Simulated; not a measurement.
# The cost of calculations on CH4OSeSi

CH4OSeSi (SMILES C[Si](=O)[SeH]) has 8 atoms, and is taken here as neutral and with spin multiplicity 1. A run at the CCSD(T)/def2-SVP level (98 basis functions) finished in 7.5 s, on 2 threads of an Arm Neoverse V1. Every run below took under ten seconds.

Neighbour distances include: Si–Se 2.25 Å, Si–O 1.53 Å, Si–C 1.86 Å, Se–H 1.47 Å. Single points, computed with an electronic-structure code. Hardware for each run: 2 threads of an Arm Neoverse V1.

| Method | Basis | Energy (hartree) | Correlation energy (hartree) | Wall time | Notes |
| --- | --- | --- | --- | --- | --- |
| MP2 | def2-TZVPP (208 functions) | −2804.74730 | −0.80397 | 4.5 s | 16 frozen orbitals |
| CCSD(T) | def2-SVP (98 functions) | −2804.09919 | −0.70782 | 7.5 s | 16 frozen orbitals |

No ratio is drawn from the two times, since the runs differ in settings.

Another geometry was used too. Neighbour distances include: Si–Se 2.27 Å, Si–O 1.51 Å, Si–C 1.89 Å, Se–H 1.43 Å. Single point, computed with an electronic-structure code. Settings: def2-SVP (98 functions); no search from other starts. r²SCAN-D4 took 1.9 s on 2 threads of an Arm Neoverse V1. Result: energy −2806.26188 hartree.

The CCSD(T)/def2-SVP run was launched with `dft run input.yaml --threads 2 --pin off --max-ram 4350MiB --events-out events.jsonl --progress --plain --runs-dir runs`.

Each time is the wall time of a single run on a host shared with other jobs, which makes it rough. The times of the program are those of a development build of December 2026. Unless noted, its times include a search for a lower state from other starts. The results hold for the settings shown, and need not be converged.
